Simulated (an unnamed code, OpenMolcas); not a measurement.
# The cost of calculations on MoOCl4

MoOCl4 has 6 atoms, and is taken here with a charge of +1 and with spin multiplicity 2. A run at the CCSD(T)/def2-SVP level (117 basis functions) needed 47 s in the unnamed code, on 8 threads of an Arm Neoverse V1.

Neighbour distances: Mo–Cl 2.18 to 3.10 Å, Mo–O 1.62 Å. Single points, computed with the unnamed code. Settings: def2-SVP (117 functions); unrestricted; core potential. Hardware for each run: 8 threads of an Arm Neoverse V1.

| Method | Energy (hartree) | Correlation energy (hartree) | Wall time | Notes |
| --- | --- | --- | --- | --- |
| BLYP | −1983.39023 | – | 8.4 s |  |
| PBE | −1982.63315 | – | 8.1 s |  |
| r²SCAN | −1983.30720 | – | 24 s |  |
| HF | −1979.47715 | – | 18 s |  |
| B3LYP | −1983.47030 | – | 7.2 s |  |
| PBE0-D4 | −1982.70470 | – | 7.5 s |  |
| ωB97M-V | −1983.18706 | – | 30 s |  |
| B2PLYP | −1982.63179 | – | 9.3 s | 21 frozen orbitals |
| MP2 | −1980.65586 | −1.17870 | 15 s | 21 frozen orbitals |
| RPA@PBE | −1981.08095 | −1.69047 | 9.3 s | 21 frozen orbitals |
| CCSD(T) | −1980.67412 | −1.19697 | 47 s | 21 frozen orbitals |

No ratio to PBE is drawn for the higher levels, because of different settings or searches for a lower state. MP2 gives 98 % of the correlation energy of CCSD(T).

Another geometry was used too. Neighbour distances: Mo–Cl 2.23 to 2.37 Å, Mo–O 1.67 Å. Single points, run with OpenMolcas 26.06. Settings: def2-SVP (117 functions); unrestricted; core potential. Each one ran with 1 thread of an Intel Xeon Platinum 8259CL (Cascade Lake).

| Method | Energy (hartree) |
| --- | --- |
| PBE | −1982.61972 |
| r²SCAN | −1983.28536 |
| HF | −1979.44078 |

⟨S²⟩ of the unrestricted determinant reaches 1.76, against 0.75 for a pure spin state.

The CCSD(T) run was launched with `dft run in.yaml --threads 8 --pin off --max-ram 17400MiB --events-out events.jsonl --progress --plain --runs-dir runs`.

Each time is the wall time of a single run on a host shared with other jobs, which makes it rough. The times of the unnamed code are those of a development build of December 2026. Unless noted, its times include a search for a lower state from other starts. Results belong to these settings; their convergence is not shown here.
